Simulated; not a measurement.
# The cost of calculations on C4H7FOS2

C4H7FOS2 (SMILES CSC(F)C(=S)CO) has 15 atoms, and is taken here as neutral and with spin multiplicity 1. A run at the CCSD(T)/def2-SVP level (155 basis functions) took 44 s, on 4 threads of an Arm Neoverse V2.

Neighbour distances include: C–S 1.62 to 1.81 Å, C–F 1.37 Å, C–O 1.37 Å, C–C 1.50 to 1.51 Å. Single points, run with an electronic-structure code. Each run used 4 threads of an Arm Neoverse V2.
- MP2 (def2-TZVPP, 368 functions; 16 frozen orbitals): 12 s; energy −1126.53078 hartree, correlation energy −1.50589 hartree
- CCSD(T) (def2-SVP, 155 functions; 16 frozen orbitals): 44 s; energy −1125.64235 hartree, correlation energy −1.28799 hartree

No cost ratio is given, since the runs differ in settings.

Another geometry was used too. Neighbour distances include: C–S 1.62 to 1.84 Å, C–F 1.37 Å, C–O 1.39 Å, C–C 1.49 Å. Single point, computed with an electronic-structure code. Settings: def2-SVP (155 functions); no search from other starts. r²SCAN-D4 took 2.1 s on 4 threads of an Arm Neoverse V2. Result: energy −1127.33065 hartree.

The CCSD(T)/def2-SVP run was launched with `dft run input.yaml --threads 4 --pin off --max-ram 7830MiB --events-out events.jsonl --progress --plain --runs-dir runs`.

Each time is the wall time of a single run on a shared host, where other jobs can slow it. The times of the program are those of a development build of December 2026. Unless noted, its times include a search for a lower state from other starts. Results belong to these settings; their convergence is not shown here.
